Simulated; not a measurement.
The cost of calculations on HfSiNH7O3

HfSiNH7O3 has 13 atoms, and is taken here as neutral and with spin multiplicity 1. A run at the CCSD(T)/def2-SVP level (141 basis functions) needed 27 s, on 4 threads of an Intel Xeon Platinum 8259CL (Cascade Lake), building on an earlier run. Every run below took under a minute.

Neighbour distances include: Hf–Si 3.41 Å, Hf–O 1.93 Å, Hf–N 2.07 Å, Si–N 1.73 Å. Single points, computed with an electronic-structure code. Settings: no search from other starts; core potential; started from an earlier run. Each one ran with 4 threads of an Intel Xeon Platinum 8259CL (Cascade Lake).

Method     Basis                      Energy (hartree)  Correlation energy (hartree)  HOMO–LUMO gap (eV)  Dipole (D)  Wall time  Notes
PBE-D4     def2-TZVP (243 functions)  −622.11516        –                             4.94                2.00        3.5 s      also forces
revPBE-D4  def2-TZVP (243 functions)  −622.46310        –                             4.97                –           2.7 s
B97M-V     def2-TZVP (243 functions)  −622.40238        –                             5.38                –           9.5 s
r²SCAN-D4  def2-TZVP (243 functions)  −622.40977        –                             5.74                –           4.4 s
PBE0-D4    def2-TZVP (243 functions)  −622.11050        –                             7.02                –           4.1 s
MP2        def2-TZVP (243 functions)  −621.27746        −1.33870                      –                   –           4.1 s      9 frozen orbitals
RPA@PBE    def2-TZVP (243 functions)  −621.90982        −2.06477                      –                   –           7.0 s      9 frozen orbitals
CCSD(T)    def2-SVP (141 functions)   −620.60352        −1.13009                      –                   –           27 s       9 frozen orbitals

No ratio to PBE-D4/def2-TZVP is drawn for the higher levels, since the runs differ in settings.

The CCSD(T)/def2-SVP run was launched with:
    dft run in.yaml --threads 4 --pin off --events-out ev --progress --plain --max-ram 8704MiB

Each time is the wall time of a single run on a host shared with other jobs, which makes it rough. The times of the program are those of a development build of December 2026. The results hold for the settings shown, and need not be converged.
